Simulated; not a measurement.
# How long does CCSD(T) take for CHF2S?

CHF2S has 5 atoms, and is taken here with a charge of −1 and with spin multiplicity 1. A run at the CCSD(T)/def2-SVPD level (101 basis functions) took 7.8 s, on 1 thread of an Intel Xeon 6975P-C (Granite Rapids). Every run below took under ten seconds.

Neighbour distances: C–S 1.60 Å, C–F 1.39 Å, C–H 1.10 Å. No bond of normal length joins CHFS and F, which come within 2.07 Å. Single points, run with an electronic-structure code. Each run used 1 thread of an Intel Xeon 6975P-C (Granite Rapids).

| Method | Basis | Energy (hartree) | Correlation energy (hartree) | HOMO–LUMO gap (eV) | Wall time | Notes |
| --- | --- | --- | --- | --- | --- | --- |
| PBE0 | def2-TZVPD (172 functions) | −636.33523 | – | 5.57 | 3.0 s | also forces |
| MP2 | def2-TZVPPD (185 functions) | −635.80926 | −0.88360 | – | 3.6 s | 8 frozen orbitals |
| CCSD(T) | def2-SVPD (101 functions) | −635.26117 | −0.75061 | – | 7.8 s | 8 frozen orbitals |

No ratio to PBE0/def2-TZVPD is drawn for MP2/def2-TZVPPD or CCSD(T)/def2-SVPD, since the runs differ in settings.

The CCSD(T)/def2-SVPD run was launched with `dft run input.yaml --threads 1 --pin off --max-ram 2610MiB --events-out events.jsonl --progress --plain --runs-dir runs`.

Times are wall-clock times, each measured once on a shared host, where other jobs can slow it. The program was a development build of December 2026, and later builds may differ in speed. Unless noted, its times include a search for a lower state from other starts. Results belong to these settings; their convergence is not shown here.
